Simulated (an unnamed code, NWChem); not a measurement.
# CSe: results and run times by method

CSe has 2 atoms, and is taken here with a charge of −1 and with spin multiplicity 2. A run at the CCSD(T)/x2c-SVPall-2c level (52 basis functions) took 36 s in NWChem, on 1 thread of an Intel Xeon Platinum 8488C (Sapphire Rapids).

Neighbour distances: C–Se 1.65 Å. Single point, computed with NWChem 7.3.0. Settings: x2c-SVPall-2c (52 functions); unrestricted; DKH3. CCSD(T) (10 frozen orbitals) took 36 s on 1 thread of an Intel Xeon Platinum 8488C (Sapphire Rapids). Result: energy −2465.74062 hartree, correlation energy −0.36908 hartree.

Another geometry was used too. Neighbour distances: C–Se 1.75 Å. The geometry need not be a minimum. Single point, run with the unnamed code. Settings: def2-TZVPP (79 functions); unrestricted; BLYP. Result: energy −2439.61701 hartree.

The CCSD(T)/x2c-SVPall-2c run was launched with `python run.py`.

Each time is the wall time of a single run on a host shared with other jobs, which makes it rough. The unnamed code was a development build of December 2026. Results belong to these settings; their convergence is not shown here.
